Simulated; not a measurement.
# How long does r²SCAN take for Sr?

The system is a wire of composition Sr. A relaxation of the atoms and part of the cell at the r²SCAN level (1 atom, 1×1×17 k mesh) took 78 s, on 2 threads of an Intel Xeon 6975P-C (Granite Rapids). Every run below took under five minutes.

Starting cell: 1 atom, edges of 9.000, 9.300 and 3.748 Å, angles of 90°. Relaxation of the atoms and part of the cell, run with an electronic-structure code. Further output: populations and fields on a grid. Settings: plane waves to 500 eV with PAW; a 1×1×17 k mesh; spin-polarised. r²SCAN took 78 s on 2 threads of an Intel Xeon 6975P-C (Granite Rapids). Result: gap 0.78 eV.

Another structure of this composition, at the start: 1 atom, edges of 9.000, 9.300 and 3.835 Å, angles of 90°. Relaxation of the atoms and part of the cell, computed with an electronic-structure code. Further output: populations and fields on a grid. Settings: plane waves to 420 eV with PAW; a 1×1×17 k mesh; spin-polarised. PBE took 32 s on 2 threads of an Arm Neoverse V1. Result: gap 0.51 eV.

The r²SCAN run was launched with `dft run input.yaml --threads 2 --pin off --max-ram 5120MiB --backend cpu --events-out ev --progress --plain --runs-dir out`.

Each time is the wall time of a single run on a shared host, where other jobs can slow it. The times of the program are those of a development build of December 2026. With spin, its times can include a search for a lower state. Gaps lie between the cell's highest filled and lowest empty level on the k mesh. Some runs may not have reached the lowest state. Results belong to these settings; their convergence is not shown here.
